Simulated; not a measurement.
C2H5ClSi at 4 levels of theory: results, times and hardware

C2H5ClSi (SMILES [CH2][Si+](C)Cl) has 9 atoms, and is taken here with a charge of +1 and with spin multiplicity 2. A run at the CCSD(T)/def2-SVP level (89 basis functions) finished in 7.5 s, on 2 threads of an Intel Xeon 6975P-C (Granite Rapids).

Neighbour distances: Si–Cl 1.99 Å, Si–C 1.80 to 1.82 Å, C–H 1.10 Å. Single points, computed with an electronic-structure code. Settings: unrestricted. Hardware for each run: 2 threads of an Intel Xeon 6975P-C (Granite Rapids).

Method   Basis                       Energy (hartree)  Correlation energy (hartree)  Wall time  Notes
PBE0     def2-TZVPD (208 functions)  −828.31314        –                             5.4 s      also forces
MP2      def2-TZVPP (216 functions)  −827.49097        −0.59604                      4.5 s      12 frozen orbitals
CCSD(T)  def2-SVP (89 functions)     −827.07140        −0.53152                      7.5 s      12 frozen orbitals

No ratio to PBE0/def2-TZVPD is drawn for MP2/def2-TZVPP or CCSD(T)/def2-SVP, since the runs differ in settings.

Another geometry was used too. Neighbour distances: Si–Cl 1.96 Å, Si–C 1.83 to 1.88 Å, C–H 1.08 to 1.09 Å. Single point, run with an electronic-structure code. Settings: def2-SVP (89 functions); unrestricted; no search from other starts. r²SCAN-D4 took 2.4 s on 2 threads of an Intel Xeon 6975P-C (Granite Rapids). Result: energy −828.22694 hartree.

The CCSD(T)/def2-SVP run was launched with:
    dft run input.yaml --threads 2 --pin off --max-ram 4350MiB --events-out events.jsonl --progress --plain --runs-dir runs

Each time is the wall time of a single run on a shared host, where other jobs can slow it. The program was a development build of December 2026, and later builds may differ in speed. Unless noted, its times include a search for a lower state from other starts. The results hold for the settings shown, and need not be converged.
